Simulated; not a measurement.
# Timings for VCl: PBE, CCSDTQ and more

VCl has 2 atoms, and is taken here with a charge of +1 and with spin multiplicity 6, which need not be its ground state. A run at the CCSDTQ/def2-SVP level (49 basis functions) needed 4.3 min, on one NVIDIA H100 GPU and 2 threads of an AMD EPYC 7R13 (Zen 3). Every run below took under five minutes.

Neighbour distances: V–Cl 2.12 Å. Single points, computed with an electronic-structure code. Settings: def2-SVP (49 functions).

| Method | Energy (hartree) | Correlation energy (hartree) | Wall time | Hardware | Notes |
| --- | --- | --- | --- | --- | --- |
| PBE | −1403.09408 | – | 16 s | 1 thread, AMD EPYC 7R13 (Zen 3) | unrestricted |
| r²SCAN | −1403.46638 | – | 29 s | 1 thread, AMD EPYC 7R13 (Zen 3) | unrestricted |
| HF | −1401.82632 | – | 5.0 s | 1 thread, AMD EPYC 7R13 (Zen 3) | unrestricted |
| B3LYP | −1403.55187 | – | 7.0 s | 1 thread, AMD EPYC 7R13 (Zen 3) | unrestricted |
| PBE0 | −1403.16830 | – | 6.0 s | 1 thread, AMD EPYC 7R13 (Zen 3) | unrestricted |
| ωB97M-V | −1403.44115 | – | 27 s | 1 thread, AMD EPYC 7R13 (Zen 3) | unrestricted |
| PBE-QIDH | −1402.83655 | – | 17 s | 1 thread, AMD EPYC 7R13 (Zen 3) | 14 frozen orbitals; unrestricted |
| RPA@PBE | −1402.11835 | −0.31336 | 15 s | 1 thread, AMD EPYC 7R13 (Zen 3) | 14 frozen orbitals; unrestricted |
| CCSD(T) | −1402.00230 | −0.17598 | 35 s | 1 thread, AMD EPYC 7R13 (Zen 3) | 14 frozen orbitals; unrestricted |
| CCSDT(Q) | −1402.00309 | −0.17676 | 82 s | 1 thread, AMD EPYC 7R13 (Zen 3) | 14 frozen orbitals; unrestricted |
| CCSDTQ | −1402.00090 | −0.18166 | 4.3 min | 1 × NVIDIA H100 + 2 threads, AMD EPYC 7R13 (Zen 3) | 14 frozen orbitals; restricted open-shell |

No ratio to PBE is drawn for the higher levels, because of different hardware or settings or searches for a lower state. CCSDT(Q) lies 0.79 millihartree below CCSD(T). The T1 diagnostic reaches 0.049, so coupled cluster is less dependable here than usual.

The CCSDTQ run was launched with `dft run in.yaml --threads 2 --pin off --events-out ev --progress --plain --max-ram 24576MiB --backend cuda --devices 0, --max-vram 18GiB`.

Each time is the wall time of a single run on a host shared with other jobs, which makes it rough. Other jobs may have used the GPU too. The times of the program are those of a development build of December 2026. Unless noted, its times include a search for a lower state from other starts. Results belong to these settings; their convergence is not shown here.
